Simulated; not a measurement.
# RuNi at 3 levels of theory: results, times and hardware

The system is a crystal of composition RuNi. A relaxation of cell and atoms at the PBEsol0 level (2 atoms, 6×6×4 k mesh) finished in 2.3 min, on one NVIDIA H100 GPU and 2 threads of an AMD EPYC 7R13 (Zen 3).

Starting cell: 2 atoms, space group P-6m2, edges of 2.653, 2.653 and 4.141 Å, angles of 90°, 90° and 120°, 12.62 Å³ per atom. Relaxations of cell and atoms, run with an electronic-structure code.

| Method | Basis | k mesh | Relaxed volume (Å³/atom) | Gap (eV) | Net moment (μB) | Wall time | Hardware | Notes |
| --- | --- | --- | --- | --- | --- | --- | --- | --- |
| PBE | PAW, 420 eV | 24×24×14 | 12.50 | none | – | 1.7 min | 1 thread, Intel Xeon Platinum 8223CL (Skylake/Cascade Lake) | no spin polarisation; also fields on a grid |
| r²SCAN | PAW, 500 eV | 6×6×4 | 12.33 | none | 1.27 | 18 s | 1 thread, Intel Xeon 6975P-C (Granite Rapids) | spin-polarised; also populations |
| PBEsol0 | PAW, 420 eV | 6×6×4 | 11.82 | none | 0.04 | 2.3 min | 1 × NVIDIA H100 + 2 threads, AMD EPYC 7R13 (Zen 3) | spin-polarised; also fields on a grid |

No ratio to PBE is drawn for r²SCAN or PBEsol0, since the runs differ in hardware and settings.

The r²SCAN run was launched with `dft run input.yaml --threads 1 --pin off --max-ram 2560MiB --backend cpu --events-out ev --progress --plain --runs-dir out`.

Each time is the wall time of a single run on a shared host, where other jobs can slow it. Other jobs may have used the GPU too. The times of the program are those of a development build of December 2026. With spin, its times can include a search for a lower state. The 6×6×4 mesh is coarse, and a denser one would cost more. Some runs may not have reached the lowest state. Results belong to these settings; their convergence is not shown here.
